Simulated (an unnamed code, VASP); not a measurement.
# Timings for Mg3Hf: PBE and more

The system is a crystal of composition Mg3Hf.

Starting cell: 4 atoms, space group Fm-3m, edges of 5.090 Å, angles of 60°, 23.31 Å³ per atom. Relaxations of cell and atoms, computed with the unnamed code. Settings: a 12×12×12 k mesh; no spin polarisation.

| Method | Basis | Relaxed volume (Å³/atom) | Gap (eV) | Wall time | Hardware | Notes |
| --- | --- | --- | --- | --- | --- | --- |
| PBE | PAW, 420 eV | 21.81 | none | 25 s | 1 thread, Intel Xeon 6975P-C (Granite Rapids) |  |
| r²SCAN | PAW, 500 eV | 21.52 | none | 65 s | 1 thread, Intel Xeon Platinum 8488C (Sapphire Rapids) | also fields on a grid |

No cost ratio is given, since the runs differ in hardware and settings.

Another cell: 4 atoms, edges of 5.003, 4.925 and 5.009 Å, angles of 60.2°, 60.3° and 59.6°, 21.83 Å³ per atom. Single point with forces and stress, computed with VASP 6.6.1. Settings: plane waves to 520 eV with PAW (Hf_pv, Mg); a 4×4×4 k mesh; no spin polarisation; PBE0-D4. Result: no gap, pressure −1.8 GPa, largest force 0.035 eV/Å.

Each step of the PBE0-D4 run was launched with `mpirun -np 1 vasp_std > vasp.out`.

Times are wall-clock times, each measured once on a host shared with other jobs, which makes it rough. The times of the unnamed code are those of a development build of December 2026. The results hold for the settings shown, and need not be converged.
